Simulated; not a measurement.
# How long does CCSD(T) take for MgSiH2F?

MgSiH2F has 5 atoms, and is taken here with a charge of +1 and with spin multiplicity 1. A run at the CCSD(T)/def2-TZVPP level (133 basis functions) finished in 15 s, on 2 threads of an Arm Neoverse V1. Every run below took under a minute.

Neighbour distances: Mg–Si 2.90 Å, Mg–F 1.72 Å, Si–H 1.59 Å, Mg–H 2.05 Å. Single points, run with an electronic-structure code. Settings: def2-TZVPP (133 functions). Each one ran with 2 threads of an Arm Neoverse V1.
- PBE-D4: 1.1 s; energy −590.02440 hartree
- r²SCAN-D4: 2.5 s; energy −590.29418 hartree
- B3LYP-D4: 1.5 s; energy −590.44412 hartree
- PBE0-D4: 1.5 s; energy −590.06692 hartree, HOMO–LUMO gap 4.46 eV
- ωB97M-V: 6.0 s; energy −590.33792 hartree
- CCSD(T) (7 frozen orbitals): 15 s; energy −589.54142 hartree, correlation energy −0.59139 hartree

On like hardware and at like settings, r²SCAN-D4 took about 2.3 times as long as PBE-D4, ωB97M-V about 5.7 times and CCSD(T) about 14 times.

The CCSD(T) run was launched with `dft run in.yaml --threads 2 --pin off --events-out ev --progress --plain --max-ram 4352MiB`.

Times are wall-clock times, each measured once on a shared host, where other jobs can slow it. The program was a development build of December 2026, and later builds may differ in speed. Unless noted, its times include a search for a lower state from other starts. The results hold for the settings shown, and need not be converged.
